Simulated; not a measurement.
# The cost of calculations on W2Sb

The system is a crystal of composition W2Sb. A relaxation of cell and atoms at the r²SCAN level (3 atoms, 12×12×12 k mesh) finished in 3.1 min, on 1 thread of an Arm Neoverse V2. Every run below took under five minutes.

Starting cell: 3 atoms, space group I4/mmm, edges of 3.371, 3.371 and 5.591 Å, angles of 107.5°, 107.5° and 90°, 19.16 Å³ per atom. Relaxation of cell and atoms, run with an electronic-structure code. Settings: plane waves to 500 eV with PAW; a 12×12×12 k mesh; no spin polarisation. r²SCAN took 3.1 min on 1 thread of an Arm Neoverse V2. Result: relaxed volume 17.21 Å³/atom, no gap.

Starting cell: 3 atoms, space group I4/mmm, edges of 3.387, 3.387 and 5.616 Å, angles of 107.5°, 107.5° and 90°, 19.42 Å³ per atom. Relaxation of cell and atoms, computed with an electronic-structure code. Further output: fields on a grid. Settings: plane waves to 420 eV with PAW; a 12×12×12 k mesh; no spin polarisation. PBE took 2.9 min on 1 thread of an Arm Neoverse N1. Result: relaxed volume 17.59 Å³/atom, no gap.

The r²SCAN run was launched with `dft run input.yaml --threads 1 --pin off --max-ram 2560MiB --backend cpu --events-out ev --progress --plain --runs-dir out`.

Each time is the wall time of a single run on a shared host, where other jobs can slow it. The program was a development build of December 2026, and later builds may differ in speed. The results hold for the settings shown, and need not be converged.
